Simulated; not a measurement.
# C5H5BCl2 at 3 levels of theory: results, times and hardware

C5H5BCl2 (SMILES ClB(Cl)C1=CCC=C1) has 13 atoms, and is taken here as neutral and with spin multiplicity 1. A run at the CCSD(T)/def2-SVP level (145 basis functions) finished in 8.1 s, on 4 threads of an AMD EPYC 9R45 (Zen 5).

Neighbour distances: B–Cl 1.76 Å, C–C 1.35 to 1.50 Å, B–C 1.54 Å, C–H 1.09 to 1.11 Å. Single points, computed with an electronic-structure code. Each run used 4 threads of an AMD EPYC 9R45 (Zen 5).
- MP2 (def2-TZVPP, 340 functions; 16 frozen orbitals): 4.2 s; energy −1137.36318 hartree, correlation energy −1.26443 hartree
- CCSD(T) (def2-SVP, 145 functions; 16 frozen orbitals): 8.1 s; energy −1136.65665 hartree, correlation energy −1.10269 hartree

No cost ratio is given, since the runs differ in settings.

Another geometry was used too. Neighbour distances: B–Cl 1.72 to 1.73 Å, C–C 1.34 to 1.49 Å, B–C 1.54 Å, C–H 1.07 to 1.09 Å. Single point, run with an electronic-structure code. Settings: def2-SVP (145 functions); no search from other starts. r²SCAN-D4 took 0.72 s on 4 threads of an AMD EPYC 9R45 (Zen 5). Result: energy −1138.22216 hartree.

The CCSD(T)/def2-SVP run was launched with `dft run input.yaml --threads 4 --pin off --max-ram 7830MiB --events-out events.jsonl --progress --plain --runs-dir runs`.

Times are wall-clock times, each measured once on a host shared with other jobs, which makes it rough. The times of the program are those of a development build of December 2026. Unless noted, its times include a search for a lower state from other starts. Results belong to these settings; their convergence is not shown here.
